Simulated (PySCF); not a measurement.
# SiPH4: results and run times by method

SiPH4 (SMILES [SiH3][PH-]) has 6 atoms, and is taken here with a charge of −1 and with spin multiplicity 1. A run at the CCSD(T)/ma-def2-TZVP level (106 basis functions) finished in 31 s in PySCF, on 1 thread of an Arm Neoverse N1.

Neighbour distances: Si–P 2.19 Å, P–H 1.44 Å, Si–H 1.51 to 1.53 Å. Single points, computed with PySCF 2.14.0 (with in-house routines). Settings: ma-def2-TZVP (106 functions). Hardware for each run: 1 thread of an Arm Neoverse N1.

| Method | Energy (hartree) | Correlation energy (hartree) | HOMO–LUMO gap (eV) | Wall time | Notes |
| --- | --- | --- | --- | --- | --- |
| HF | −632.01976 | – | 6.42 | 0.68 s | density fitting |
| ωB97X-D3(BJ) | −633.34104 | – | 6.49 | 4.6 s | density fitting; also fields on a grid |
| MP2 | −632.30583 | −0.28605 | – | 2.9 s | 10 frozen orbitals |
| CCSD(T) | −632.36258 | −0.34281 | – | 31 s | 10 frozen orbitals |

No ratio to HF is drawn for ωB97X-D3(BJ), MP2 or CCSD(T), since the runs differ in settings. MP2 gives 83 % of the correlation energy of CCSD(T).

Each time is the wall time of a single run on a host shared with other jobs, which makes it rough. The results hold for the settings shown, and need not be converged.
